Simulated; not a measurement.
# What PBE and r²SCAN cost for Ga64SiAs63H

The system is a supercell of composition Ga64SiAs63H with a charge of −1 per cell. A run at the r²SCAN level (129 atoms, 2×2×2 shifted k mesh) finished in 48 s, on one NVIDIA H100 GPU and 4 threads of an AMD EPYC 7R13 (Zen 3). Every run below took under a minute.

Cell: 129 atoms, edges of 16.023 Å, angles of 60°, 22.55 Å³ per atom. Single points with forces, run with an electronic-structure code. Settings: spin-polarised; total moment held. Hardware for each run: one NVIDIA H100 GPU and 4 threads of an AMD EPYC 7R13 (Zen 3).

| Method | Basis | k mesh | Gap (eV) | Largest force (eV/Å) | Net moment (μB) | Wall time | Notes |
| --- | --- | --- | --- | --- | --- | --- | --- |
| PBE | PAW (an earlier set), 420 eV | 1×1×1 | 0.09 | 0.224 | 1.00 | 8.7 s | started from an earlier run |
| r²SCAN | PAW (an earlier set), 500 eV | 2×2×2 shifted | 0.41 | 0.118 | 1.00 | 48 s |  |

No ratio is drawn from the two times, since the runs differ in settings.

Times are wall-clock times, each measured once on a shared host, where other jobs can slow it. Other jobs may have used the GPU too. The program was a development build of December 2026, and later builds may differ in speed. With spin, its times can include a search for a lower state. Gaps lie between the cell's highest filled and lowest empty level on the k mesh. The results hold for the settings shown, and need not be converged.
